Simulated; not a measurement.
# Zr3Si3: results and run times by method

Zr3Si3 has 6 atoms, and is taken here with a charge of +1 and with spin multiplicity 2. A run at the CCSD(T)/def2-SVP level (147 basis functions) took 5.2 min, on 4 threads of an Arm Neoverse V1, building on an earlier run. Every run below took under ten minutes.

Neighbour distances: Zr–Zr 2.83 to 3.05 Å, Zr–Si 2.50 to 2.62 Å. Single points, computed with an electronic-structure code. Settings: unrestricted; no search from other starts; core potential. Hardware for each run: 4 threads of an Arm Neoverse V1.

| Method | Basis | Energy (hartree) | Correlation energy (hartree) | Wall time | Notes |
| --- | --- | --- | --- | --- | --- |
| PBE-D4 | def2-TZVP (231 functions) | −1009.04151 | – | 12 s | started from an earlier run |
| r²SCAN-D4 | def2-TZVP (231 functions) | −1009.37953 | – | 39 s | started from an earlier run |
| PBE0-D4 | def2-TZVP (231 functions) | −1008.99754 | – | 34 s |  |
| CCSD(T) | def2-SVP (147 functions) | −1006.83459 | −1.16969 | 5.2 min | 15 frozen orbitals; started from an earlier run |

No ratio to PBE-D4/def2-TZVP is drawn for r²SCAN-D4/def2-TZVP, PBE0-D4/def2-TZVP or CCSD(T)/def2-SVP, because of different settings or a start from an earlier run. ⟨S²⟩ of the unrestricted determinant reaches 1.67, against 0.75 for a pure spin state. The T1 diagnostic reaches 0.075, so coupled cluster is less dependable here than usual.

The CCSD(T)/def2-SVP run was launched with `dft run in.yaml --threads 4 --pin off --events-out ev --progress --plain --max-ram 4787MiB`.

Times are wall-clock times, each measured once on a host shared with other jobs, which makes it rough. The times of the program are those of a development build of December 2026. Results belong to these settings; their convergence is not shown here.
